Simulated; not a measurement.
How long does r²SCAN take for CHGeZn?

CHGeZn (SMILES [Zn][CH]=[Ge]) has 4 atoms, and is taken here as neutral and with spin multiplicity 2. A run at the r²SCAN-D4/def2-SVP level (82 basis functions) finished in 6.9 s, on 1 thread of an Arm Neoverse V1. Every run below took under a minute.

Neighbour distances: Ge–C 1.78 Å, Zn–C 2.13 Å, C–H 1.09 Å. Single points, computed with an electronic-structure code. Settings: unrestricted. Each run used 1 thread of an Arm Neoverse V1.

Method     Basis                    Energy (hartree)  Wall time  Notes
r²SCAN-D4  def2-SVP (82 functions)  −3894.41329       6.9 s      no search from other starts
HF         STO-3G (42 functions)    −3847.09729       25 s

No cost ratio is given, since the runs differ in settings. ⟨S²⟩ of the unrestricted determinant reaches 2.28, against 0.75 for a pure spin state.

The r²SCAN-D4/def2-SVP run was launched with:
    dft run input.yaml --threads 1 --pin off --max-ram 2610MiB --events-out events.jsonl --progress --plain --runs-dir runs

Times are wall-clock times, each measured once on a host shared with other jobs, which makes it rough. The times of the program are those of a development build of December 2026. Unless noted, its times include a search for a lower state from other starts. Results belong to these settings; their convergence is not shown here.
